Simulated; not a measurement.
What PBE and CCSD(T) cost for CH4BBrO

CH4BBrO has 8 atoms, and is taken here as neutral and with spin multiplicity 1. A run at the CCSD(T)/def2-TZVPP level (197 basis functions) finished in 34 s, on 4 threads of a virtual AMD Turin. Every run below took under a minute.

Neighbour distances include: B–Br 1.96 Å, B–O 1.34 Å, B–C 1.55 Å, O–H 0.96 Å. The geometry need not be a minimum. Single points, computed with an electronic-structure code. Hardware for each run: 4 threads of a virtual AMD Turin.

Method     Basis                       Energy (hartree)  Correlation energy (hartree)  HOMO–LUMO gap (eV)  Wall time  Notes
LDA        def2-TZVPP (197 functions)  −2710.14667       –                             –                   0.65 s
PBE-D4     def2-TZVPP (197 functions)  −2714.34650       –                             –                   1.1 s
B97M-V     def2-TZVPP (197 functions)  −2714.43701       –                             –                   3.3 s
r²SCAN-D4  def2-TZVPP (197 functions)  −2714.81675       –                             –                   1.9 s
HF         STO-3G (37 functions)       −2682.72415       –                             –                   0.20 s
B3LYP-D4   def2-TZVPP (197 functions)  −2714.95331       –                             –                   1.4 s
PBE0-D4    def2-TZVPP (197 functions)  −2714.44980       –                             8.26                1.5 s
ωB97M-V    def2-TZVPP (197 functions)  −2714.70694       –                             –                   3.6 s
PBE-QIDH   def2-TZVPP (197 functions)  −2714.11890       –                             –                   2.6 s      12 frozen orbitals
MP2        def2-QZVPP (380 functions)  −2713.53159       −1.14602                      –                   9.0 s      12 frozen orbitals
RPA@PBE    def2-TZVPP (197 functions)  −2713.52385       −1.23927                      –                   2.5 s      12 frozen orbitals
CCSD(T)    def2-TZVPP (197 functions)  −2713.17454       −0.84476                      –                   34 s       12 frozen orbitals

On like hardware and at like settings, PBE-QIDH/def2-TZVPP took about 2.4 times as long as PBE-D4/def2-TZVPP, RPA@PBE/def2-TZVPP about 2.3 times and CCSD(T)/def2-TZVPP about 32 times. No ratio to PBE-D4/def2-TZVPP is drawn for MP2/def2-QZVPP, since the runs differ in settings.

The CCSD(T)/def2-TZVPP run was launched with:
    dft run in.yaml --threads 4 --pin off --events-out ev --progress --plain --max-ram 9574MiB

Each time is the wall time of a single run on a shared host, where other jobs can slow it. The program was a development build of December 2026, and later builds may differ in speed. Unless noted, its times include a search for a lower state from other starts. The results hold for the settings shown, and need not be converged.
